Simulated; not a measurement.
B6SiH12: results and run times by method

B6SiH12 has 19 atoms, and is taken here as neutral and with spin multiplicity 1. A run at the CCSD(T)/def2-SVP level (162 basis functions) needed 19 s, on 4 threads of an Intel Xeon Platinum 8488C (Sapphire Rapids), building on an earlier run.

Neighbour distances: B–Si 2.01 Å, B–B 1.67 to 1.81 Å, Si–H 1.51 Å, B–H 1.21 to 1.40 Å. Single points, run with an electronic-structure code. Settings: no search from other starts; started from an earlier run. Each one ran with 4 threads of an Intel Xeon Platinum 8488C (Sapphire Rapids).

Method      Basis                      Energy (hartree)  Correlation energy (hartree)  HOMO–LUMO gap (eV)  Dipole (D)  Wall time  Notes
PBE-D4      def2-TZVP (295 functions)  −445.45316        –                             4.15                3.30        3.7 s      also forces
r²SCAN-D4   def2-TZVP (295 functions)  −445.73009        –                             4.54                –           5.5 s
HSE06-D4    def2-TZVP (295 functions)  −445.51112        –                             5.30                –           4.0 s
PBE0-D4     def2-TZVP (295 functions)  −445.53232        –                             6.07                –           4.7 s
r²SCAN0-D4  def2-TZVP (295 functions)  −445.72436        –                             6.29                –           5.5 s
MP2         def2-TZVP (295 functions)  −444.82359        −0.83076                      –                   –           4.5 s      11 frozen orbitals
CCSD(T)     def2-SVP (162 functions)   −444.57710        −0.83853                      –                   –           19 s       11 frozen orbitals

No ratio to PBE-D4/def2-TZVP is drawn for the higher levels, since the runs differ in settings.

The CCSD(T)/def2-SVP run was launched with:
    dft run in.yaml --threads 4 --pin off --events-out ev --progress --plain --max-ram 4787MiB

Times are wall-clock times, each measured once on a shared host, where other jobs can slow it. The program was a development build of December 2026, and later builds may differ in speed. Results belong to these settings; their convergence is not shown here.
